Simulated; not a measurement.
# What PBE and r²SCAN cost for Cr3Ge

The system is a crystal of composition Cr3Ge. A run at the r²SCAN level (8 atoms, 9×9×8 k mesh) needed 14 s, on 2 threads of an Intel Xeon 6975P-C (Granite Rapids). Every run below took under a minute.

Cell: 8 atoms, space group P6_3/mmc, edges of 5.164, 5.164 and 4.257 Å, angles of 90°, 90° and 120°, 12.29 Å³ per atom. Single points with forces, stress, bands on a path and fields on a grid, computed with an electronic-structure code. Settings: a 9×9×8 k mesh; no spin polarisation. Each run used 2 threads of an Intel Xeon 6975P-C (Granite Rapids).

| Method | Basis | Gap (eV) | Pressure (GPa) | Largest force (eV/Å) | Wall time |
| --- | --- | --- | --- | --- | --- |
| PBE | PAW, 420 eV | none | 0.0 | 0.000 | 7.0 s |
| r²SCAN | PAW, 500 eV | none | −4.8 | 0.173 | 14 s |

No cost ratio is given, since the runs differ in settings.

The r²SCAN run was launched with `dft run input.yaml --threads 2 --pin off --max-ram 5120MiB --backend cpu --events-out ev --progress --plain --runs-dir out`.

Times are wall-clock times, each measured once on a host shared with other jobs, which makes it rough. The times of the program are those of a development build of December 2026. Results belong to these settings; their convergence is not shown here.
